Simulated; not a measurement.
# What PBE and RPA@PBE cost for Co2Si

Co2Si has 3 atoms, and is taken here as neutral and with spin multiplicity 5, which need not be its ground state. A run at the RPA@PBE/def2-TZVP level (127 basis functions) needed 11 s, on 4 threads of an Arm Neoverse V2, building on an earlier run. Every run below took under five minutes.

Neighbour distances: Co–Co 2.39 Å, Co–Si 2.26 Å. Single points, computed with an electronic-structure code. Settings: unrestricted. Each run used 4 threads of an Arm Neoverse V2.

| Method | Basis | Energy (hartree) | Correlation energy (hartree) | Wall time | Notes |
| --- | --- | --- | --- | --- | --- |
| PBE-D4 | def2-TZVP (127 functions) | −3054.43079 | – | 10 s | no search from other starts; started from an earlier run |
| revPBE-D4 | def2-TZVP (127 functions) | −3054.79714 | – | 11 s | no search from other starts; started from an earlier run |
| B97M-V | def2-TZVP (127 functions) | −3054.33553 | – | 28 s | no search from other starts; started from an earlier run |
| r²SCAN-D4 | def2-TZVP (127 functions) | −3054.96242 | – | 15 s | no search from other starts; started from an earlier run |
| HF | STO-3G (45 functions) | −3018.53899 | – | 0.90 s | no search from other starts |
| BHLYP-D4 | def2-TZVP (127 functions) | −3054.87170 | – | 20 s | no search from other starts; started from an earlier run |
| HSE06-D4 | def2-TZVP (127 functions) | −3054.39360 | – | 11 s | no search from other starts; started from an earlier run |
| PBE0-D4 | def2-TZVP (127 functions) | −3054.40975 | – | 92 s | started from an earlier run |
| PBE-QIDH | def2-TZVP (127 functions) | −3053.90560 | – | 37 s | 15 frozen orbitals; no search from other starts; started from an earlier run |
| RPA@PBE | def2-TZVP (127 functions) | −3053.16353 | −1.98499 | 11 s | 15 frozen orbitals; no search from other starts; started from an earlier run |

No ratio to PBE-D4/def2-TZVP is drawn for the higher levels, because of different settings or a start from an earlier run. ⟨S²⟩ of the unrestricted determinant reaches 10.01, against 6.00 for a pure spin state.

The RPA@PBE/def2-TZVP run was launched with `dft run in.yaml --threads 4 --pin off --events-out ev --progress --plain --max-ram 3916MiB`.

Times are wall-clock times, each measured once on a shared host, where other jobs can slow it. The program was a development build of December 2026, and later builds may differ in speed. Unless noted, its times include a search for a lower state from other starts. The results hold for the settings shown, and need not be converged.
